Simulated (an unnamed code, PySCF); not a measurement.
# How long does CCSD(T) take for C3H5FO?

C3H5FO (SMILES FCC1CO1) has 10 atoms, and is taken here as neutral and with spin multiplicity 1. A run at the CCSD(T)/def2-TZVPP level (225 basis functions) finished in 2.6 min in the unnamed code, on 4 threads of an Intel Xeon at 2.5 GHz.

Neighbour distances: C–F 1.38 Å, C–O 1.42 Å, C–C 1.46 to 1.50 Å, C–H 1.09 Å. Single points, computed with the unnamed code. Hardware for each run: 4 threads of an Intel Xeon at 2.5 GHz.

| Method | Basis | Energy (hartree) | Correlation energy (hartree) | HOMO–LUMO gap (eV) | Dipole (D) | Wall time | Notes |
| --- | --- | --- | --- | --- | --- | --- | --- |
| LDA | def2-TZVPP (225 functions) | −290.19989 | – | 6.73 | – | 6.1 s |  |
| revPBE-D4 | def2-TZVPP (225 functions) | −292.39231 | – | 6.92 | – | 8.5 s |  |
| B97M-V | def2-TZVPP (225 functions) | −292.40596 | – | 7.76 | – | 17 s |  |
| r²SCAN-D4 | def2-TZVPP (225 functions) | −292.31378 | – | 7.70 | 0.55 | 13 s | also forces |
| CAM-B3LYP-D4 | def2-TZVPP (225 functions) | −292.35493 | – | 12.00 | – | 9.5 s |  |
| HSE06-D4 | def2-TZVPP (225 functions) | −292.13639 | – | 8.85 | – | 10 s |  |
| PBE0-D4 | def2-TZVPP (225 functions) | −292.15099 | – | 9.64 | – | 9.5 s |  |
| B2PLYP | def2-TZVPP (225 functions) | −292.25153 | – | – | – | 17 s | 5 frozen orbitals |
| MP2 | def2-QZVPP (435 functions) | −291.95052 | −1.05664 | – | – | 53 s | 5 frozen orbitals |
| RPA@PBE | def2-TZVPP (225 functions) | −292.36941 | −1.54325 | – | – | 11 s | 5 frozen orbitals |
| CCSD(T) | def2-TZVPP (225 functions) | −291.92611 | −1.04541 | – | – | 2.6 min | 5 frozen orbitals |

On like hardware and at like settings, RPA@PBE/def2-TZVPP took about 0.64 times as long as B97M-V/def2-TZVPP, and CCSD(T)/def2-TZVPP about 9.3 times. A ratio under one can come from fewer iterations or a quieter host. No ratio to B97M-V/def2-TZVPP is drawn for the other higher levels, because of different settings or possibly different loads on the hosts.

Another geometry was used too. Neighbour distances: C–F 1.37 Å, C–O 1.41 Å, C–C 1.46 to 1.50 Å, C–H 1.10 Å. NMR calculations, computed with PySCF 2.14.0 (with in-house routines). Settings: pcSseg-2 (250 functions); density fitting. Each one ran with 1 thread of an Arm Neoverse N1.

| Method | Mean C shielding (ppm) | Mean H shielding (ppm) | HOMO–LUMO gap (eV) |
| --- | --- | --- | --- |
| PBE | 114.3 | 27.84 | 6.63 |
| B3LYP | 115.7 | 28.10 | 8.48 |

The CCSD(T)/def2-TZVPP run was launched with `dft run in.yaml --threads 4 --pin off --events-out ev --progress --plain --max-ram 10444MiB`.

Each time is the wall time of a single run on a host shared with other jobs, which makes it rough. The times of the unnamed code are those of a development build of December 2026. Unless noted, its times include a search for a lower state from other starts. Results belong to these settings; their convergence is not shown here.
